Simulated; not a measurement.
# How long does RPA@PBE take for Cd4O4?

Cd4O4 has 8 atoms, and is taken here with a charge of −1 and with spin multiplicity 2. A run at the RPA@PBE/def2-SVPD level (228 basis functions) took 52 s, on 4 threads of an Arm Neoverse N1, building on an earlier run. Every run below took under five minutes.

Neighbour distances: Cd–Cd 2.79 to 3.21 Å, Cd–O 2.00 to 2.61 Å, O–O 1.30 Å. Single points, run with an electronic-structure code. Settings: unrestricted; no search from other starts; core potential; started from an earlier run. Each run used 4 threads of an Arm Neoverse N1.

| Method | Basis | Energy (hartree) | Correlation energy (hartree) | Wall time | Notes |
| --- | --- | --- | --- | --- | --- |
| LDA | def2-TZVPD (320 functions) | −968.84722 | – | 14 s |  |
| PBE-D4 | def2-TZVPD (320 functions) | −971.83717 | – | 28 s | also forces |
| r²SCAN-D4 | def2-TZVPD (320 functions) | −972.18304 | – | 62 s |  |
| HF | def2-TZVPD (320 functions) | −966.91880 | – | 65 s |  |
| PBE0-D4 | def2-TZVPD (320 functions) | −971.73102 | – | 55 s |  |
| B2PLYP | def2-TZVPD (320 functions) | −971.32078 | – | 2.4 min | 4 frozen orbitals |
| MP2 | def2-SVPD (228 functions) | −968.80712 | −2.38376 | 45 s | 4 frozen orbitals |
| RPA@PBE | def2-SVPD (228 functions) | −969.53484 | −3.30074 | 52 s | 4 frozen orbitals |

No ratio to PBE-D4/def2-TZVPD is drawn for the higher levels, since the runs differ in settings. ⟨S²⟩ of the unrestricted determinant reaches 1.28, against 0.75 for a pure spin state.

The RPA@PBE/def2-SVPD run was launched with `dft run in.yaml --threads 4 --pin off --events-out ev --progress --plain --max-ram 4787MiB`.

Times are wall-clock times, each measured once on a host shared with other jobs, which makes it rough. The times of the program are those of a development build of December 2026. The results hold for the settings shown, and need not be converged.
